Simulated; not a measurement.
# What PBE and r²SCAN cost for NaLiLa2Ti4O12

The system is a crystal of composition NaLiLa2Ti4O12. A run at the r²SCAN level (20 atoms, 3×3×5 k mesh) finished in 56 s, on 1 thread of an Arm Neoverse V2. Every run below took under a minute.

Cell: 20 atoms, space group P4/mmm, edges of 7.834, 7.834 and 3.907 Å, angles of 90°, 11.99 Å³ per atom. Single points with forces, stress, populations, fields on a grid and field gradients, computed with an electronic-structure code. Settings: a 3×3×5 k mesh; no spin polarisation. Each run used 1 thread of an Arm Neoverse V2.

| Method | Basis | Gap (eV) | Pressure (GPa) | Largest force (eV/Å) | Wall time |
| --- | --- | --- | --- | --- | --- |
| PBE | PAW, 420 eV | 1.78 | −0.8 | 0.090 | 29 s |
| r²SCAN | PAW, 500 eV | 2.15 | −4.4 | 0.066 | 56 s |

No cost ratio is given, since the runs differ in settings.

The r²SCAN run was launched with `dft run input.yaml --threads 1 --pin off --max-ram 2560MiB --backend cpu --events-out ev --progress --plain --runs-dir out`.

Times are wall-clock times, each measured once on a host shared with other jobs, which makes it rough. The program was a development build of December 2026, and later builds may differ in speed. Gaps are read on the k mesh, which can miss the band edges. Results belong to these settings; their convergence is not shown here.
